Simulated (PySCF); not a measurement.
C5H7GeO2 at 2 levels of theory: results, times and hardware

C5H7GeO2 (SMILES O=C([O-])[CH]1C=C[CH2][GeH2]1) has 15 atoms, and is taken here with a charge of −1 and with spin multiplicity 1. An NMR calculation at the PBE0/pcSseg-1 level (195 basis functions) finished in 36 s in PySCF, on 1 thread of an Arm Neoverse V1. Every run below took under a minute.

Neighbour distances include: Ge–C 1.98 to 1.99 Å, C–O 1.23 to 1.25 Å, C–C 1.33 to 1.58 Å, Ge–H 1.51 to 1.57 Å. NMR calculations, computed with PySCF 2.14.0 (with in-house routines). Settings: pcSseg-1 (195 functions); density fitting. Hardware for each run: 1 thread of an Arm Neoverse V1.

Method  Mean C shielding (ppm)  Mean H shielding (ppm)  HOMO–LUMO gap (eV)  Wall time  Notes
LDA     73.7                    26.90                   3.35                44 s
PBE0    80.9                    27.70                   5.75                36 s       also field gradients

No cost ratio is given, since the runs differ in settings.

Times are wall-clock times, each measured once on a host shared with other jobs, which makes it rough. The results hold for the settings shown, and need not be converged.
